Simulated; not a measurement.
# InSiNH8O3: results and run times by method

InSiNH8O3 has 14 atoms, and is taken here with a charge of +1 and with spin multiplicity 2. A run at the B2PLYP/def2-mTZVP level (173 basis functions) took 74 s, on 4 threads of an Arm Neoverse V2. Every run below took under five minutes.

Neighbour distances include: In–O 2.00 to 2.01 Å, In–N 2.31 Å, Si–N 1.79 Å, Si–H 1.47 to 1.49 Å. Single points, computed with an electronic-structure code. Settings: unrestricted. Each run used 4 threads of an Arm Neoverse V2.

| Method | Basis | Energy (hartree) | Wall time | Notes |
| --- | --- | --- | --- | --- |
| ωB97X-V | x2c-TZVPPall (338 functions) | −6456.01223 | 2.6 min |  |
| B2PLYP | def2-mTZVP (173 functions) | −764.04014 | 74 s | 13 frozen orbitals; core potential; also forces |

No ratio is drawn from the two times, since the runs differ in settings.

The B2PLYP/def2-mTZVP run was launched with `dft run in.yaml --threads 4 --pin off --events-out ev --progress --plain --max-ram 11315MiB`.

Each time is the wall time of a single run on a shared host, where other jobs can slow it. The program was a development build of December 2026, and later builds may differ in speed. Unless noted, its times include a search for a lower state from other starts. Results belong to these settings; their convergence is not shown here.
